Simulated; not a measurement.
# The cost of calculations on Pt3H4

Pt3H4 has 7 atoms, and is taken here as neutral and with spin multiplicity 1. A run at the CCSD(T)/def2-TZVP level (144 basis functions) needed 1.8 min, on 4 threads of an Arm Neoverse V1, building on an earlier run.

Neighbour distances: Pt–Pt 2.43 to 2.73 Å, Pt–H 1.56 to 1.81 Å. Single points, run with an electronic-structure code. Settings: def2-TZVP (144 functions); no search from other starts; core potential; started from an earlier run. Each run used 4 threads of an Arm Neoverse V1.
- PBE-D4 (also forces): 2.3 s; energy −360.61064 hartree, HOMO–LUMO gap 0.78 eV, dipole 2.57 D
- r²SCAN-D4: 3.8 s; energy −360.62282 hartree, HOMO–LUMO gap 1.14 eV
- BHLYP-D4: 3.3 s; energy −359.96494 hartree, HOMO–LUMO gap 5.01 eV
- PBE0-D4: 2.7 s; energy −360.41945 hartree, HOMO–LUMO gap 3.01 eV
- ωB97M-V: 10 s; energy −360.11754 hartree, HOMO–LUMO gap 7.15 eV
- CCSD(T) (no frozen orbitals): 1.8 min; energy −358.89681 hartree, correlation energy −1.41019 hartree

No ratio to PBE-D4 is drawn for the higher levels, since the runs differ in settings.

The CCSD(T) run was launched with `dft run in.yaml --threads 4 --pin off --events-out ev --progress --plain --max-ram 3916MiB`.

Each time is the wall time of a single run on a host shared with other jobs, which makes it rough. The times of the program are those of a development build of December 2026. The results hold for the settings shown, and need not be converged.
